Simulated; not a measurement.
# Rb2TeO3: results and run times by method

The system is a crystal of composition Rb2TeO3. A run at the r²SCAN level (12 atoms, 6×6×4 k mesh) took 22 s, on 1 thread of an AMD EPYC 9R45 (Zen 5). Every run below took under a minute.

Cell: 12 atoms, space group P321, edges of 6.639, 6.639 and 7.684 Å, angles of 90°, 90° and 120°, 24.44 Å³ per atom. Single points with forces and stress, computed with an electronic-structure code. Settings: no spin polarisation. Each run used 1 thread of an AMD EPYC 9R45 (Zen 5).

| Method | Basis | k mesh | Gap (eV) | Pressure (GPa) | Largest force (eV/Å) | Wall time |
| --- | --- | --- | --- | --- | --- | --- |
| PBE | PAW, 420 eV | 3×3×2 | 3.53 | 0.0 | 0.007 | 3.0 s |
| r²SCAN | PAW, 500 eV | 6×6×4 | 3.85 | −2.3 | 0.679 | 22 s |

No ratio is drawn from the two times, since the runs differ in settings.

The r²SCAN run was launched with `dft run input.yaml --threads 1 --pin off --max-ram 2560MiB --backend cpu --events-out ev --progress --plain --runs-dir out`.

Times are wall-clock times, each measured once on a host shared with other jobs, which makes it rough. The program was a development build of December 2026, and later builds may differ in speed. Gaps are read on the k mesh, which can miss the band edges. The results hold for the settings shown, and need not be converged.
